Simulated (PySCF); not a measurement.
# Timings for C6H10O2: ωB97X-D and B3LYP

C6H10O2 (SMILES CCOC(=O)C1CC1) has 18 atoms, and is taken here as neutral and with spin multiplicity 1. A run at the B3LYP/def2-TZVP level (308 basis functions) finished in 54 s in PySCF, on 1 thread of an AMD EPYC.

Neighbour distances: C–O 1.21 to 1.43 Å, C–C 1.48 to 1.51 Å, C–H 1.09 to 1.10 Å. NMR calculation, run with PySCF 2.14.0 (with in-house routines). Settings: pcSseg-1 (186 functions); density fitting; continuum solvent, chloroform. ωB97X-D took 58 s on 1 thread of an AMD EPYC. Result: mean C shielding 135.2 ppm, mean H shielding 29.65 ppm, HOMO–LUMO gap 12.24 eV.

The geometry is the same as above. Single point, run with PySCF 2.14.0 (with in-house routines). Settings: def2-TZVP (308 functions); density fitting; continuum solvent, chloroform. B3LYP took 54 s on 1 thread of an AMD EPYC. Result: energy −385.25657 hartree, HOMO–LUMO gap 7.85 eV, dipole 2.23 D.

Times are wall-clock times, each measured once on a host shared with other jobs, which makes it rough. The results hold for the settings shown, and need not be converged.
